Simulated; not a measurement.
# What PBE and HSE06 cost for W18PSe35

The system is a supercell of composition W18PSe35 with a charge of +1 per cell. A run at the HSE06 level (54 atoms, 1×1×1 shifted k mesh) took 33 s, on one NVIDIA H100 GPU and 2 threads of an AMD EPYC 7R13 (Zen 3), building on an earlier run. Every run below took under a minute.

Cell: 54 atoms, edges of 9.750, 9.750 and 12.826 Å, angles of 90°, 90° and 120°, 19.55 Å³ per atom. Single points with forces, run with an electronic-structure code. Settings: a 1×1×1 shifted k mesh; no spin polarisation. Each run used one NVIDIA H100 GPU and 2 threads of an AMD EPYC 7R13 (Zen 3).

| Method | Basis | Gap (eV) | Largest force (eV/Å) | Wall time | Notes |
| --- | --- | --- | --- | --- | --- |
| PBE | PAW (an earlier set), 550 eV | 0.19 | 0.019 | 4.6 s |  |
| r²SCAN | PAW (an earlier set), 500 eV | 0.24 | 0.397 | 4.8 s |  |
| HSE06 | PAW (an earlier set), 420 eV | – | 0.619 | 33 s | started from an earlier run; also populations and analysis of states |

No ratio to PBE is drawn for r²SCAN or HSE06, since the runs differ in settings. At one k point in this cell, the results of HSE06 may be off.

Each time is the wall time of a single run on a host shared with other jobs, which makes it rough. Other jobs may have used the GPU too. The times of the program are those of a development build of December 2026. Gaps lie between the cell's highest filled and lowest empty level on the k mesh. The 1×1×1 mesh is coarse, and a denser one would cost more. The results hold for the settings shown, and need not be converged.
